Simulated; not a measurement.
# How long does CCSD(T) take for C5H7O2?

C5H7O2 has 14 atoms, and is taken here as neutral and with spin multiplicity 2. A run at the CCSD(T)/def2-SVP level (133 basis functions) finished in 43 s, on 8 threads of an Arm Neoverse V2. Every run below took under a minute.

Neighbour distances: C–O 1.21 to 1.23 Å, C–C 1.44 to 1.53 Å, C–H 1.09 to 1.10 Å. Single points, computed with an electronic-structure code. Settings: def2-SVP (133 functions); unrestricted. Each run used 8 threads of an Arm Neoverse V2.

| Method | Energy (hartree) | Correlation energy (hartree) | Wall time | Notes |
| --- | --- | --- | --- | --- |
| BLYP | −344.75777 | – | 1.6 s |  |
| SVWN5 | −342.00275 | – | 0.80 s |  |
| r²SCAN | −344.68762 | – | 2.6 s |  |
| HF | −342.84674 | – | 1.5 s |  |
| B3LYP | −344.87991 | – | 2.0 s |  |
| PBE0-D4 | −344.49658 | – | 1.7 s |  |
| ωB97M-V | −344.73588 | – | 6.9 s |  |
| B2PLYP | −344.52562 | – | 2.1 s | 7 frozen orbitals |
| MP2 | −343.83845 | −0.99171 | 1.4 s | 7 frozen orbitals |
| RPA@PBE | −344.37807 | −1.60470 | 3.9 s | 7 frozen orbitals |
| CCSD(T) | −343.94023 | −1.09350 | 43 s | 7 frozen orbitals |

No ratio to BLYP is drawn for the higher levels, because of different settings or searches for a lower state. ⟨S²⟩ of the unrestricted determinant reaches 0.90, against 0.75 for a pure spin state. MP2 gives 91 % of the correlation energy of CCSD(T).

The CCSD(T) run was launched with `dft run molecule.yaml --threads 8 --pin off --max-ram 17400MiB --events-out events.jsonl --progress --plain --runs-dir runs`.

Each time is the wall time of a single run on a host shared with other jobs, which makes it rough. The times of the program are those of a development build of December 2026. Unless noted, its times include a search for a lower state from other starts. The results hold for the settings shown, and need not be converged.
